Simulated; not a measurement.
# How long does CCSD(T) take for CH6B2O?

CH6B2O has 10 atoms, and is taken here as neutral and with spin multiplicity 1. A run at the CCSD(T)/def2-TZVPP level (208 basis functions) took 72 s, on 2 threads of an Arm Neoverse V1. Every run below took under five minutes.

Neighbour distances include: C–O 1.32 Å, B–C 1.47 Å, B–B 1.67 Å, O–H 0.97 Å. Single points, run with an electronic-structure code. Settings: def2-TZVPP (208 functions). Each run used 2 threads of an Arm Neoverse V1.

| Method | Energy (hartree) | Correlation energy (hartree) | HOMO–LUMO gap (eV) | Wall time | Notes |
| --- | --- | --- | --- | --- | --- |
| PBE-D4 | −166.41932 | – | – | 2.1 s |  |
| r²SCAN-D4 | −166.53933 | – | – | 3.9 s |  |
| B3LYP-D4 | −166.66034 | – | – | 2.5 s |  |
| PBE0-D4 | −166.43492 | – | 6.08 | 2.7 s |  |
| ωB97M-V | −166.55154 | – | – | 8.5 s |  |
| CCSD(T) | −166.27265 | −0.70438 | – | 72 s | 4 frozen orbitals |

At the same numerical settings on the same kind of machine, r²SCAN-D4 took about 1.9 times as long as PBE-D4, ωB97M-V about 4.1 times and CCSD(T) about 34 times.

The CCSD(T) run was launched with `dft run in.yaml --threads 2 --pin off --events-out ev --progress --plain --max-ram 4352MiB`.

Each time is the wall time of a single run on a shared host, where other jobs can slow it. The program was a development build of December 2026, and later builds may differ in speed. Unless noted, its times include a search for a lower state from other starts. Results belong to these settings; their convergence is not shown here.
